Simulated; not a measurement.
# How long does MP2 take for C6H14F2O4Zr?

C6H14F2O4Zr has 27 atoms, and is taken here as neutral and with spin multiplicity 1. A run at the MP2/def2-SVP level (269 basis functions) finished in 8.0 s, on 4 threads of an Intel Xeon Platinum 8488C (Sapphire Rapids), building on an earlier run. Every run below took under a minute.

Neighbour distances include: Zr–F 1.93 to 1.97 Å, Zr–O 1.98 to 2.45 Å, Zr–C 3.02 to 3.04 Å, C–O 1.39 to 1.43 Å. Single points, computed with an electronic-structure code. Settings: no search from other starts; core potential; started from an earlier run. Hardware for each run: 4 threads of an Intel Xeon Platinum 8488C (Sapphire Rapids).

| Method | Basis | Energy (hartree) | Correlation energy (hartree) | HOMO–LUMO gap (eV) | Dipole (D) | Wall time | Notes |
| --- | --- | --- | --- | --- | --- | --- | --- |
| PBE-D4 | def2-TZVP (496 functions) | −784.50401 | – | 5.24 | 6.43 | 11 s | also forces |
| r²SCAN-D4 | def2-TZVP (496 functions) | −784.96176 | – | 5.74 | – | 14 s |  |
| HF | def2-TZVP (496 functions) | −780.80235 | – | 14.03 | – | 17 s |  |
| B3LYP-D4 | def2-TZVP (496 functions) | −785.36396 | – | 7.19 | – | 20 s |  |
| PBE0-D4 | def2-TZVP (496 functions) | −784.50086 | – | 7.69 | – | 20 s |  |
| MP2 | def2-SVP (269 functions) | −782.15297 | −2.21237 | – | – | 8.0 s | 12 frozen orbitals |

No ratio to PBE-D4/def2-TZVP is drawn for the higher levels, since the runs differ in settings.

The MP2/def2-SVP run was launched with `dft run in.yaml --threads 4 --pin off --events-out ev --progress --plain --max-ram 6963MiB`.

Each time is the wall time of a single run on a host shared with other jobs, which makes it rough. The program was a development build of December 2026, and later builds may differ in speed. Results belong to these settings; their convergence is not shown here.
